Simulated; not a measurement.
# What PBE and CCSD(T) cost for BSiH4SeF

BSiH4SeF (SMILES FB([SiH3])[SeH]) has 8 atoms, and is taken here as neutral and with spin multiplicity 1. A run at the CCSD(T)/def2-TZVPP level (208 basis functions) finished in 94 s, on 4 threads of an Arm Neoverse V1. Every run below took under five minutes.

Neighbour distances include: B–Se 1.94 Å, B–Si 2.03 Å, B–F 1.33 Å, Se–H 1.47 Å. Single points, computed with an electronic-structure code. Each one ran with 4 threads of an Arm Neoverse V1.

| Method | Basis | Energy (hartree) | Correlation energy (hartree) | HOMO–LUMO gap (eV) | Dipole (D) | Wall time | Notes |
| --- | --- | --- | --- | --- | --- | --- | --- |
| PBE-D4 | def2-TZVPP (208 functions) | −2817.62284 | – | 4.38 | 0.64 | 3.4 s | also forces |
| r²SCAN-D4 | def2-TZVPP (208 functions) | −2818.17467 | – | 4.87 | 0.55 | 5.5 s | also forces |
| B3LYP-D4 | def2-TZVPP (208 functions) | −2818.34571 | – | 5.96 | 0.54 | 5.5 s | also forces |
| PBE0-D4 | def2-TZVPP (208 functions) | −2817.73516 | – | 6.36 | – | 3.9 s |  |
| ωB97X-V | def2-TZVPP (208 functions) | −2817.96328 | – | 10.77 | – | 8.0 s |  |
| B2PLYP | def2-TZVPP (208 functions) | −2817.68907 | – | – | – | 6.5 s | 16 frozen orbitals |
| MP2 | def2-QZVPP (393 functions) | −2816.51039 | −1.08978 | – | – | 15 s | 16 frozen orbitals |
| CCSD(T) | def2-TZVPP (208 functions) | −2816.16937 | −0.81037 | – | – | 94 s | 16 frozen orbitals |

With matching settings and hardware, r²SCAN-D4/def2-TZVPP took about 1.6 times as long as PBE-D4/def2-TZVPP, and B3LYP-D4/def2-TZVPP about 1.6 times. No ratio to PBE-D4/def2-TZVPP is drawn for the other higher levels, since the runs differ in settings.

The CCSD(T)/def2-TZVPP run was launched with `dft run in.yaml --threads 4 --pin off --events-out ev --progress --plain --max-ram 10444MiB`.

Times are wall-clock times, each measured once on a shared host, where other jobs can slow it. The times of the program are those of a development build of December 2026. Unless noted, its times include a search for a lower state from other starts. The results hold for the settings shown, and need not be converged.
